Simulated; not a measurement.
# LaOs4P12 at 2 levels of theory: results, times and hardware

The system is a crystal of composition LaOs4P12. A run at the r²SCAN level (17 atoms, 6×6×6 k mesh) took 38 s, on 1 thread of an Intel Xeon 6975P-C (Granite Rapids).

Cell: 17 atoms, space group Im-3, edges of 7.019 Å, angles of 109.5°, 15.66 Å³ per atom. Single points with forces and stress, computed with an electronic-structure code. Settings: no spin polarisation.

| Method | Basis | k mesh | Gap (eV) | Pressure (GPa) | Largest force (eV/Å) | Wall time | Hardware | Notes |
| --- | --- | --- | --- | --- | --- | --- | --- | --- |
| PBE | PAW, 420 eV | 4×4×4 | none | 2.2 | 0.073 | 15 s | 1 thread, Arm Neoverse V1 |  |
| r²SCAN | PAW, 500 eV | 6×6×6 | none | 0.4 | 0.057 | 38 s | 1 thread, Intel Xeon 6975P-C (Granite Rapids) | also populations and field gradients |

No ratio is drawn from the two times, since the runs differ in hardware and settings.

The r²SCAN run was launched with `dft run input.yaml --threads 1 --pin off --max-ram 2560MiB --backend cpu --events-out ev --progress --plain --runs-dir out`.

Times are wall-clock times, each measured once on a shared host, where other jobs can slow it. The times of the program are those of a development build of December 2026. The results hold for the settings shown, and need not be converged.
